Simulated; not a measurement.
# How long does CCSD(T) take for C6H5ClF?

C6H5ClF (SMILES FC1=CC=C[C+](Cl)C1) has 13 atoms, and is taken here with a charge of +1 and with spin multiplicity 1. A run at the CCSD(T)/def2-SVP level (141 basis functions) took 30 s, on 4 threads of an Arm Neoverse V1. Every run below took under a minute.

Neighbour distances: C–Cl 1.69 Å, C–F 1.31 Å, C–C 1.38 to 1.49 Å, C–H 1.10 to 1.12 Å. Single points, run with an electronic-structure code. Each one ran with 4 threads of an Arm Neoverse V1.

| Method | Basis | Energy (hartree) | Correlation energy (hartree) | Wall time | Notes |
| --- | --- | --- | --- | --- | --- |
| MP2 | def2-TZVPP (329 functions) | −790.26019 | −1.35367 | 9.9 s | 12 frozen orbitals |
| CCSD(T) | def2-SVP (141 functions) | −789.54297 | −1.17567 | 30 s | 12 frozen orbitals |

No ratio is drawn from the two times, since the runs differ in settings.

Another geometry was used too. Neighbour distances: C–Cl 1.68 Å, C–F 1.31 Å, C–C 1.37 to 1.48 Å, C–H 1.08 to 1.10 Å. Single point, run with an electronic-structure code. Settings: def2-SVP (141 functions); no search from other starts. r²SCAN-D4 took 2.1 s on 4 threads of an Arm Neoverse V1. Result: energy −790.79184 hartree.

The CCSD(T)/def2-SVP run was launched with `dft run input.yaml --threads 4 --pin off --max-ram 7830MiB --events-out events.jsonl --progress --plain --runs-dir runs`.

Times are wall-clock times, each measured once on a shared host, where other jobs can slow it. The program was a development build of December 2026, and later builds may differ in speed. Unless noted, its times include a search for a lower state from other starts. The results hold for the settings shown, and need not be converged.
